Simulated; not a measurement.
C3H10O2Si at 2 levels of theory: results, times and hardware

C3H10O2Si (SMILES CCO[SiH2]OC) has 16 atoms, and is taken here as neutral and with spin multiplicity 1. A run at the r²SCAN-D4/def2-SVP level (138 basis functions) took 8.1 s, on 2 threads of an Intel Xeon at 2.5 GHz (Skylake/Cascade Lake).

Neighbour distances include: Si–O 1.62 to 1.63 Å, C–O 1.40 Å, C–C 1.52 Å, Si–H 1.45 Å. Single points, run with an electronic-structure code. Each one ran with 2 threads of an Intel Xeon at 2.5 GHz (Skylake/Cascade Lake).

Method     Basis                     Energy (hartree)  Wall time  Notes
r²SCAN-D4  def2-SVP (138 functions)  −559.85644        8.1 s      no search from other starts
HF         STO-3G (44 functions)     −551.36267        1.7 s

No cost ratio is given, since the runs differ in settings.

The r²SCAN-D4/def2-SVP run was launched with:
    dft run input.yaml --threads 2 --pin off --max-ram 4350MiB --events-out events.jsonl --progress --plain --runs-dir runs

Times are wall-clock times, each measured once on a host shared with other jobs, which makes it rough. The times of the program are those of a development build of December 2026. Unless noted, its times include a search for a lower state from other starts. Results belong to these settings; their convergence is not shown here.
